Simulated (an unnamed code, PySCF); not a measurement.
# What MP2 cost for C4H5FSi

C4H5FSi (SMILES FC1=CC=C[SiH2]1) has 11 atoms, and is taken here as neutral and with spin multiplicity 1. A run at the MP2/def2-TZVPP level (267 basis functions) took 11 s in the unnamed code, on 2 threads of an Intel Xeon at 2.7 GHz.

Neighbour distances include: Si–C 1.87 to 1.90 Å, C–F 1.33 Å, C–C 1.35 to 1.48 Å, Si–H 1.49 Å. NMR calculations, run with PySCF 2.14.0 (with in-house routines). Settings: pcSseg-2 (293 functions); density fitting.

| Method | Mean C shielding (ppm) | Mean H shielding (ppm) | HOMO–LUMO gap (eV) |
| --- | --- | --- | --- |
| KT3 | 41.3 | 25.81 | 3.14 |
| PBE | 28.6 | 25.43 | 3.11 |
| B3LYP | 26.9 | 25.73 | 4.63 |
| PBE0 | 32.0 | 25.51 | 5.03 |

Another geometry was used too. Neighbour distances include: Si–C 1.88 to 1.91 Å, C–F 1.34 Å, C–C 1.36 to 1.48 Å, Si–H 1.50 Å. Single points, run with the unnamed code. Hardware for each run: 2 threads of an Intel Xeon at 2.7 GHz.

| Method | Basis | Energy (hartree) | Correlation energy (hartree) | Wall time | Notes |
| --- | --- | --- | --- | --- | --- |
| MP2 | def2-TZVPP (267 functions) | −543.80192 | −0.99142 | 11 s | 10 frozen orbitals |
| CCSD(T) | def2-SVP (113 functions) | −543.28502 | −0.87358 | 12 s | 10 frozen orbitals |

No cost ratio is given, since the runs differ in settings.

Another geometry was used too. Neighbour distances include: Si–C 1.88 to 1.90 Å, C–F 1.35 Å, C–C 1.34 to 1.45 Å, Si–H 1.46 Å. Single point, run with the unnamed code. Settings: def2-SVP (113 functions); no search from other starts. r²SCAN-D4 took 1.8 s on 2 threads of an Intel Xeon at 2.7 GHz. Result: energy −544.26829 hartree.

The MP2/def2-TZVPP run was launched with `dft run input.yaml --threads 2 --pin off --max-ram 4350MiB --events-out events.jsonl --progress --plain --runs-dir runs`.

Times are wall-clock times, each measured once on a shared host, where other jobs can slow it. The unnamed code was a development build of December 2026, and later builds may differ in speed. Unless noted, its times include a search for a lower state from other starts. Results belong to these settings; their convergence is not shown here.
